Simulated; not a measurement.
# What PBE and RPA@PBE cost for In7As7

In7As7 has 14 atoms, and is taken here as neutral and with spin multiplicity 1. A run at the RPA@PBE/def2-SVP level (406 basis functions) finished in 32 s, on one NVIDIA H100 GPU and 2 threads of an AMD EPYC 7R13 (Zen 3), building on an earlier run. Every run below took under a minute.

Neighbour distances: In–In 3.17 to 3.47 Å, In–As 2.57 to 3.03 Å, As–As 2.47 to 2.51 Å. Single points, run with an electronic-structure code. Settings: no search from other starts. Each one ran with one NVIDIA H100 GPU and 2 threads of an AMD EPYC 7R13 (Zen 3).

| Method | Basis | Energy (hartree) | Correlation energy (hartree) | HOMO–LUMO gap (eV) | Dipole (D) | Wall time | Notes |
| --- | --- | --- | --- | --- | --- | --- | --- |
| PBE-D4 | def2-SVP (406 functions) | −16978.44872 | – | 0.73 | – | 12 s | density fitting; core potential; started from an earlier run |
| r²SCAN-D4 | def2-TZVP (686 functions) | −16983.12118 | – | 0.88 | 2.43 | 23 s | density fitting; core potential; started from an earlier run; also forces |
| HF | STO-3G (315 functions) | −55245.79329 | – | 5.08 | – | 15 s |  |
| PBE0-D4 | def2-SVP (406 functions) | −16978.85211 | – | 1.81 | – | 17 s | density fitting; core potential; started from an earlier run |
| MP2 | def2-SVP (406 functions) | −16964.58546 | −2.26606 | – | – | 22 s | 91 frozen orbitals; core potential; started from an earlier run |
| RPA@PBE | def2-SVP (406 functions) | −16965.35716 | −3.29314 | – | – | 32 s | 91 frozen orbitals; core potential; started from an earlier run |

No ratio to PBE-D4/def2-SVP is drawn for the higher levels, because of different settings or a start from an earlier run.

The RPA@PBE/def2-SVP run was launched with `dft run in.yaml --threads 2 --pin off --events-out ev --progress --plain --max-ram 32768MiB --backend cuda --devices 0, --max-vram 18GiB`.

Times are wall-clock times, each measured once on a shared host, where other jobs can slow it. Other jobs may have used the GPU too. The program was a development build of December 2026, and later builds may differ in speed. Results belong to these settings; their convergence is not shown here.
